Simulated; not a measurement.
# Eu2OI2: results and run times by method

The system is a periodic cell of composition Eu2OI2. A relaxation of cell and atoms at the r²SCAN level (10 atoms, 6×6×6 k mesh) finished in 3.9 min, on 8 threads of an Intel Xeon 6975P-C (Granite Rapids). Every run below took under ten minutes.

Starting cell: 10 atoms, edges of 8.104, 8.104 and 7.544 Å, angles of 117.7°, 117.7° and 46.8°, 31.14 Å³ per atom. Relaxations of cell and atoms, computed with an electronic-structure code. Further output: populations. Settings: a 6×6×6 k mesh; spin-polarised.

| Method | Basis | Relaxed volume (Å³/atom) | Gap (eV) | Net moment (μB) | Wall time | Hardware | Notes |
| --- | --- | --- | --- | --- | --- | --- | --- |
| PBE | PAW, 420 eV | 31.27 | none | 28.00 | 8.8 min | 8 threads, Arm Neoverse V1 | also fields on a grid |
| r²SCAN | PAW, 500 eV | 30.78 | 0.03 | 28.00 | 3.9 min | 8 threads, Intel Xeon 6975P-C (Granite Rapids) |  |

No cost ratio is given, since the runs differ in hardware and settings.

The r²SCAN run was launched with `dft run input.yaml --threads 8 --pin off --max-ram 14336MiB --backend cpu --events-out ev --progress --plain --runs-dir out`.

Times are wall-clock times, each measured once on a shared host, where other jobs can slow it. The times of the program are those of a development build of December 2026. Gaps are read on the k mesh, which can miss the band edges. Some runs may not have reached the lowest state. Results belong to these settings; their convergence is not shown here.
